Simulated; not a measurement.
# The cost of calculations on Si3NH11O

Si3NH11O has 16 atoms, and is taken here as neutral and with spin multiplicity 1. A geometry optimisation at the PBE0/def2-SVP level (137 basis functions) needed 37 s, on 4 threads of an Arm Neoverse V1. Every run below took under a minute.

Neighbour distances at the start: Si–Si 2.35 Å, Si–O 1.66 to 1.68 Å, Si–H 1.49 to 1.50 Å, N–H 1.02 to 1.04 Å. No bond of normal length joins Si3H8O and NH3, which come within 2.21 Å. Geometry optimisation, run with an electronic-structure code. Settings: 6-31G* (109 functions). B3LYP took 22 s on 4 threads of an Arm Neoverse V1. Result: energy −1005.13260 hartree, dipole 2.38 D.

Neighbour distances at the start: Si–Si 2.34 Å, Si–O 1.66 to 1.68 Å, Si–H 1.49 to 1.51 Å, N–H 1.02 to 1.04 Å. No bond of normal length joins Si3H8O and NH3, which come within 2.21 Å. Geometry optimisation, computed with an electronic-structure code. Settings: def2-SVP (137 functions). PBE0 took 37 s on 4 threads of an Arm Neoverse V1. Result: energy −1004.22624 hartree, dipole 2.49 D.

The PBE0/def2-SVP run was launched with `dft run input.yaml --threads 4 --pin off --max-ram 5120MiB --backend cpu --events-out ev --progress --plain --runs-dir out`.

Each time is the wall time of a single run on a host shared with other jobs, which makes it rough. The times of the program are those of a development build of December 2026. Unless noted, its times include a search for a lower state from other starts. Results belong to these settings; their convergence is not shown here.
